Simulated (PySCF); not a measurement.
# TbH6O3 at 2 levels of theory: results, times and hardware

TbH6O3 has 10 atoms, and is taken here with a charge of +3 and with spin multiplicity 1. A run at the TPSS level (105 basis functions) finished in 8.9 s in PySCF, on 2 threads of an Arm Neoverse V2, building on an earlier run.

Neighbour distances: Tb–O 2.26 Å, O–H 0.99 Å. Single points with forces, computed with PySCF 2.14.0. Settings: Tb lcecp-1-SVP with ECP54, O def2-SVP, H def2-SVP (105 functions); density fitting; 8 f electrons in the core, outside the multiplicity; started from an earlier run. Each one ran with 2 threads of an Arm Neoverse V2.
- PBE: 6.9 s; energy −264.28821 hartree, HOMO–LUMO gap 5.51 eV
- TPSS: 8.9 s; energy −264.54851 hartree, HOMO–LUMO gap 5.87 eV

No ratio is drawn from the two times, because of a start from an earlier run.

The TPSS run was launched with `OMP_NUM_THREADS=2 python run.py`.

Times are wall-clock times, each measured once on a shared host, where other jobs can slow it. The results hold for the settings shown, and need not be converged.
